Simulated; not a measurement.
What PBE and RPA@PBE cost for Li2H2

Li2H2 has 4 atoms, and is taken here as neutral and with spin multiplicity 3, which need not be its ground state. A run at the RPA@PBE/def2-TZVP level (40 basis functions) took 0.40 s, on 4 threads of an Arm Neoverse V1, building on an earlier run.

Neighbour distances: Li–H 1.81 Å. Single points, run with an electronic-structure code. Settings: unrestricted; no search from other starts. Each one ran with 4 threads of an Arm Neoverse V1.

Method      Basis                     Energy (hartree)  Correlation energy (hartree)  Wall time  Notes
PBE-D4      def2-TZVP (40 functions)  −16.06950         –                             0.35 s     started from an earlier run
revPBE-D4   def2-TZVP (40 functions)  −16.12871         –                             0.35 s     started from an earlier run
B97M-V      def2-TZVP (40 functions)  −16.16984         –                             1.2 s      started from an earlier run
r²SCAN-D4   def2-TZVP (40 functions)  −16.10662         –                             0.75 s     started from an earlier run
HF          STO-3G (12 functions)     −15.64702         –                             0.10 s
HSE06-D4    def2-TZVP (40 functions)  −16.07221         –                             0.45 s     started from an earlier run
r²SCAN0-D4  def2-TZVP (40 functions)  −16.09981         –                             0.75 s     started from an earlier run
ωB97M-V     def2-TZVP (40 functions)  −16.06988         –                             1.4 s      started from an earlier run
MP2         def2-TZVP (40 functions)  −16.03359         −0.09687                      0.15 s     no frozen orbitals; started from an earlier run
RPA@PBE     def2-TZVP (40 functions)  −16.18368         −0.25995                      0.40 s     no frozen orbitals; started from an earlier run

No ratio to PBE-D4/def2-TZVP is drawn for the higher levels, because of a start from an earlier run.

The RPA@PBE/def2-TZVP run was launched with:
    dft run in.yaml --threads 4 --pin off --events-out ev --progress --plain --max-ram 3916MiB

Times are wall-clock times, each measured once on a shared host, where other jobs can slow it. The program was a development build of December 2026, and later builds may differ in speed. Results belong to these settings; their convergence is not shown here.
